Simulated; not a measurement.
CH5CaSi: results and run times by method

CH5CaSi has 8 atoms, and is taken here with a charge of −1 and with spin multiplicity 1. A run at the r²SCAN-D4/def2-SVPD level (111 basis functions) took 3.9 s, on 2 threads of an Intel Xeon at 2.5 GHz (Skylake/Cascade Lake). Every run below took under ten seconds.

Neighbour distances: Ca–Si 2.91 Å, Si–C 1.77 Å, Ca–H 1.85 to 2.53 Å, C–H 1.08 Å. Single points, computed with an electronic-structure code. Hardware for each run: 2 threads of an Intel Xeon at 2.5 GHz (Skylake/Cascade Lake).

Method     Basis                      Energy (hartree)  Wall time  Notes
r²SCAN-D4  def2-SVPD (111 functions)  −1007.76335       3.9 s      no search from other starts
HF         STO-3G (32 functions)      −995.45378        0.39 s

No ratio is drawn from the two times, since the runs differ in settings.

The r²SCAN-D4/def2-SVPD run was launched with:
    dft run input.yaml --threads 2 --pin off --max-ram 4350MiB --events-out events.jsonl --progress --plain --runs-dir runs

Times are wall-clock times, each measured once on a shared host, where other jobs can slow it. The program was a development build of December 2026, and later builds may differ in speed. Unless noted, its times include a search for a lower state from other starts. Results belong to these settings; their convergence is not shown here.
